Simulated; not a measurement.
# PtCu3 at 2 levels of theory: results, times and hardware

The system is a crystal of composition PtCu3. A relaxation of cell and atoms at the r²SCAN level (4 atoms, 6×6×6 k mesh) needed 34 s, on 1 thread of an AMD EPYC 7R43 (Zen 3). Every run below took under a minute.

Starting cell: 4 atoms, space group Fm-3m, edges of 4.259 Å, angles of 60°, 13.66 Å³ per atom. Relaxations of cell and atoms, computed with an electronic-structure code. Settings: a 6×6×6 k mesh; no spin polarisation.

| Method | Basis | Relaxed volume (Å³/atom) | Gap (eV) | Wall time | Hardware |
| --- | --- | --- | --- | --- | --- |
| PBE | PAW, 420 eV | 13.02 | none | 8.5 s | 1 thread, Arm Neoverse V1 |
| r²SCAN | PAW, 500 eV | 12.54 | none | 34 s | 1 thread, AMD EPYC 7R43 (Zen 3) |

No ratio is drawn from the two times, since the runs differ in hardware and settings.

The r²SCAN run was launched with `dft run input.yaml --threads 1 --pin off --max-ram 2560MiB --backend cpu --events-out ev --progress --plain --runs-dir out`.

Each time is the wall time of a single run on a shared host, where other jobs can slow it. The times of the program are those of a development build of December 2026. The results hold for the settings shown, and need not be converged.
